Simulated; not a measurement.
# C9H13CuO2 at 3 levels of theory: results, times and hardware

C9H13CuO2 has 25 atoms, and is taken here as neutral and with spin multiplicity 3, which need not be its ground state. A run at the PBE0-D4/def2-SVP level (250 basis functions) needed 8.5 s, on 4 threads of an AMD EPYC 9R45 (Zen 5). Every run below took under a minute.

Neighbour distances include: Cu–O 1.95 Å, Cu–C 1.96 Å, C–O 1.28 Å, C–C 1.27 to 1.52 Å. Single points, computed with an electronic-structure code. Settings: def2-SVP (250 functions); unrestricted; no search from other starts. Hardware for each run: 4 threads of an AMD EPYC 9R45 (Zen 5).
- PBE-D4 (started from an earlier run): 4.9 s; energy −2140.22081 hartree
- r²SCAN-D4 (started from an earlier run): 10 s; energy −2140.77870 hartree
- PBE0-D4: 8.5 s; energy −2140.24989 hartree

No ratio to PBE-D4 is drawn for r²SCAN-D4 or PBE0-D4, because of different settings or a start from an earlier run.

The PBE0-D4 run was launched with `dft run in.yaml --threads 4 --pin off --events-out ev --progress --plain --max-ram 6963MiB`.

Each time is the wall time of a single run on a shared host, where other jobs can slow it. The times of the program are those of a development build of December 2026. Results belong to these settings; their convergence is not shown here.
